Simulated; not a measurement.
# CH3B2ClF at 2 levels of theory: results, times and hardware

CH3B2ClF (SMILES [BH+]CB(F)Cl) has 8 atoms, and is taken here with a charge of +1 and with spin multiplicity 1. A run at the r²SCAN-D4/def2-SVP level (89 basis functions) needed 5.4 s, on 1 thread of an AMD EPYC (Zen 3).

Neighbour distances include: B–Cl 1.66 Å, B–F 1.30 Å, B–C 1.43 to 1.70 Å, C–H 1.10 Å. Single points, computed with an electronic-structure code. Hardware for each run: 1 thread of an AMD EPYC (Zen 3).
- r²SCAN-D4 (def2-SVP, 89 functions; no search from other starts): 5.4 s; energy −648.99311 hartree, HOMO–LUMO gap 4.23 eV
- HF (STO-3G, 32 functions): 0.77 s; energy −640.33927 hartree

No ratio is drawn from the two times, since the runs differ in settings.

The r²SCAN-D4/def2-SVP run was launched with `dft run input.yaml --threads 1 --pin off --max-ram 2610MiB --events-out events.jsonl --progress --plain --runs-dir runs`.

Each time is the wall time of a single run on a shared host, where other jobs can slow it. The times of the program are those of a development build of December 2026. Unless noted, its times include a search for a lower state from other starts. Results belong to these settings; their convergence is not shown here.
